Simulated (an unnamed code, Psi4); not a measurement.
# C2H2FS at 4 levels of theory: results, times and hardware

C2H2FS (SMILES FC=C[S]) has 6 atoms, and is taken here as neutral and with spin multiplicity 2. A run at the MP2/def2-TZVPP level (163 basis functions) took 29 s in the unnamed code, on 1 thread of an AMD EPYC (Zen 3).

Neighbour distances: C–S 1.69 Å, C–F 1.31 Å, C–C 1.37 Å, C–H 1.09 to 1.10 Å. Single points, computed with the unnamed code. Settings: unrestricted. Each run used 1 thread of an AMD EPYC (Zen 3).

| Method | Basis | Energy (hartree) | Correlation energy (hartree) | Dipole (D) | Wall time | Notes |
| --- | --- | --- | --- | --- | --- | --- |
| PBE0 | def2-TZVPD (178 functions) | −575.14939 | – | 1.40 | 32 s | also forces |
| MP2 | def2-TZVPP (163 functions) | −574.60641 | −0.69368 | – | 29 s | 8 frozen orbitals |
| CCSD(T) | def2-SVP (70 functions) | −574.15583 | −0.59491 | – | 25 s | 8 frozen orbitals |

No ratio to PBE0/def2-TZVPD is drawn for MP2/def2-TZVPP or CCSD(T)/def2-SVP, since the runs differ in settings. ⟨S²⟩ of the unrestricted determinant reaches 0.95, against 0.75 for a pure spin state.

Another geometry was used too. Neighbour distances: C–S 1.75 Å, C–F 1.42 Å, C–C 1.35 Å, C–H 1.09 to 1.10 Å. Single point, computed with Psi4 1.11. Settings: 6-31+G* (84 functions); unrestricted; density fitting; Cartesian functions. TPSS-D4 result: energy −575.42699 hartree, dipole 0.94 D.

The MP2/def2-TZVPP run was launched with `dft run input.yaml --threads 1 --pin off --max-ram 2610MiB --events-out events.jsonl --progress --plain --runs-dir runs`.

Each time is the wall time of a single run on a shared host, where other jobs can slow it. The unnamed code was a development build of December 2026, and later builds may differ in speed. Unless noted, its times include a search for a lower state from other starts. Results belong to these settings; their convergence is not shown here.
